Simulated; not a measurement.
# What r²SCAN and CCSD(T) cost for C2HOZn

C2HOZn has 5 atoms, and is taken here with a charge of +1 and with spin multiplicity 3, which need not be its ground state. A run at the CCSD(T)/def2-TZVP level (147 basis functions) needed 2.5 min, on 1 thread of an AMD EPYC (Zen 3).

Neighbour distances: Zn–O 2.09 Å, C–O 1.20 Å, C–C 1.26 Å, C–H 1.08 Å. Single point, computed with an electronic-structure code. Settings: def2-TZVP (147 functions); unrestricted. CCSD(T) (8 frozen orbitals) took 2.5 min on 1 thread of an AMD EPYC (Zen 3). Result: energy −1929.79287 hartree, correlation energy −1.08396 hartree.

Another geometry was used too. Neighbour distances: Zn–O 1.99 Å, C–O 1.20 Å, C–C 1.24 Å, C–H 1.06 Å. Single point, run with an electronic-structure code. Settings: def2-SVP (78 functions); unrestricted; no search from other starts. r²SCAN-D4 took 17 s on 1 thread of an AMD EPYC (Zen 3). Result: energy −1930.55841 hartree.

The CCSD(T)/def2-TZVP run was launched with `dft run input.yaml --threads 1 --pin off --max-ram 2610MiB --events-out events.jsonl --progress --plain --runs-dir runs`.

Each time is the wall time of a single run on a host shared with other jobs, which makes it rough. The times of the program are those of a development build of December 2026. Unless noted, its times include a search for a lower state from other starts. The results hold for the settings shown, and need not be converged.
